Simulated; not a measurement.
# What LDA and CCSD(T) cost for C2H5NO2Si

C2H5NO2Si (SMILES C#CO[SiH](N)O) has 11 atoms, and is taken here as neutral and with spin multiplicity 1. A run at the CCSD(T)/def2-TZVPP level (267 basis functions) took 5.1 min, on 4 threads of an Arm Neoverse V1.

Neighbour distances include: Si–O 1.63 to 1.68 Å, Si–N 1.69 Å, C–O 1.29 Å, C–C 1.20 Å. Single points, run with an electronic-structure code. Each one ran with 4 threads of an Arm Neoverse V1.

| Method | Basis | Energy (hartree) | Correlation energy (hartree) | HOMO–LUMO gap (eV) | Dipole (D) | Wall time | Notes |
| --- | --- | --- | --- | --- | --- | --- | --- |
| LDA | def2-TZVPP (267 functions) | −570.69362 | – | 5.48 | – | 1.6 s |  |
| revPBE-D4 | def2-TZVPP (267 functions) | −573.96065 | – | 5.41 | – | 2.5 s |  |
| B97M-V | def2-TZVPP (267 functions) | −573.96393 | – | 5.91 | – | 11 s |  |
| r²SCAN-D4 | def2-TZVPP (267 functions) | −573.91818 | – | 6.35 | 3.54 | 6.0 s | also forces |
| BHLYP-D4 | def2-TZVPP (267 functions) | −573.95357 | – | 9.35 | – | 4.0 s |  |
| HSE06-D4 | def2-TZVPP (267 functions) | −573.63429 | – | 6.80 | – | 4.1 s |  |
| PBE0-D4 | def2-TZVPP (267 functions) | −573.65504 | – | 7.58 | – | 3.7 s |  |
| B2PLYP | def2-TZVPP (267 functions) | −573.77224 | – | – | – | 7.5 s | 10 frozen orbitals |
| MP2 | def2-QZVPP (505 functions) | −573.15404 | −1.18210 | – | – | 26 s | 10 frozen orbitals |
| RPA@PBE | def2-TZVPP (267 functions) | −573.60186 | −1.72077 | – | – | 7.0 s | 10 frozen orbitals |
| CCSD(T) | def2-TZVPP (267 functions) | −573.11820 | −1.16925 | – | – | 5.1 min | 10 frozen orbitals |

At the same numerical settings on the same kind of machine, B2PLYP/def2-TZVPP took about 4.8 times as long as LDA/def2-TZVPP, RPA@PBE/def2-TZVPP about 4.5 times and CCSD(T)/def2-TZVPP about 200 times. No ratio to LDA/def2-TZVPP is drawn for r²SCAN-D4/def2-TZVPP or MP2/def2-QZVPP, since the runs differ in settings.

The CCSD(T)/def2-TZVPP run was launched with `dft run in.yaml --threads 4 --pin off --events-out ev --progress --plain --max-ram 10444MiB`.

Times are wall-clock times, each measured once on a shared host, where other jobs can slow it. The program was a development build of December 2026, and later builds may differ in speed. Unless noted, its times include a search for a lower state from other starts. The results hold for the settings shown, and need not be converged.
